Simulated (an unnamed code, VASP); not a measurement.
The cost of calculations on Zn16Se8S8

The system is an interface cell of composition Zn16Se8S8. A run at the HSE06 level (32 atoms, 4×4×1 k mesh) needed 53 s in the unnamed code, on one NVIDIA H100 GPU and 4 threads of an AMD EPYC 7R13 (Zen 3).

Cell: 32 atoms, edges of 3.787, 3.787 and 45.232 Å, angles of 90°. Single points with forces, populations and analysis of states, computed with the unnamed code. Settings: a 4×4×1 k mesh; no spin polarisation. Each run used one NVIDIA H100 GPU and 4 threads of an AMD EPYC 7R13 (Zen 3).

Method  Basis        Gap (eV)  Largest force (eV/Å)  Wall time  Notes
r²SCAN  PAW, 500 eV  2.05      0.021                 5.3 s      also fields on a grid
HSE06   PAW, 420 eV  2.63      0.037                 53 s

No ratio is drawn from the two times, since the runs differ in settings.

Another structure of this composition: 32 atoms, edges of 3.849, 5.444 and 32.164 Å, angles of 90°. Single point with forces and stress, run with VASP 6.6.1. Settings: plane waves to 400 eV with PAW (S, Se, Zn); an 8×6×1 k mesh; no spin polarisation; PBE. Result: gap 1.21 eV, largest force 0.015 eV/Å.

The HSE06 run was launched with:
    dft run in.yaml --threads 4 --pin off --max-ram 42750MiB --runs-dir r --events-out ev --progress --plain --backend cuda --devices 0, --max-vram 37GiB

Times are wall-clock times, each measured once on a host shared with other jobs, which makes it rough. Other jobs may have used the GPU too. The times of the unnamed code are those of a development build of December 2026. Gaps lie between the cell's highest filled and lowest empty level on the k mesh. Results belong to these settings; their convergence is not shown here.
